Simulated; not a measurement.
# What PBE and CCSD(T) cost for SiH2SeS

SiH2SeS has 5 atoms, and is taken here as neutral and with spin multiplicity 1. A run at the CCSD(T)/def2-TZVPP level (160 basis functions) took 18 s, on 2 threads of an Intel Xeon at 2.6 GHz. Every run below took under a minute.

Neighbour distances: Si–Se 2.24 Å, Si–S 1.94 Å, Se–H 1.47 Å, Si–H 1.48 Å. Single points, run with an electronic-structure code. Settings: def2-TZVPP (160 functions). Each one ran with 2 threads of an Intel Xeon at 2.6 GHz.

| Method | Energy (hartree) | Correlation energy (hartree) | HOMO–LUMO gap (eV) | Wall time | Notes |
| --- | --- | --- | --- | --- | --- |
| PBE-D4 | −3089.83410 | – | – | 1.2 s |  |
| r²SCAN-D4 | −3090.44571 | – | – | 2.6 s |  |
| B3LYP-D4 | −3090.58881 | – | – | 2.0 s |  |
| PBE0-D4 | −3089.96690 | – | 5.06 | 2.1 s |  |
| ωB97M-V | −3090.32727 | – | – | 6.5 s |  |
| CCSD(T) | −3088.15034 | −0.61201 | – | 18 s | 19 frozen orbitals |

With matching settings and hardware, r²SCAN-D4 took about 2.1 times as long as PBE-D4, ωB97M-V about 5.2 times and CCSD(T) about 14 times.

The CCSD(T) run was launched with `dft run in.yaml --threads 2 --pin off --events-out ev --progress --plain --max-ram 4352MiB`.

Each time is the wall time of a single run on a host shared with other jobs, which makes it rough. The program was a development build of December 2026, and later builds may differ in speed. Unless noted, its times include a search for a lower state from other starts. Results belong to these settings; their convergence is not shown here.
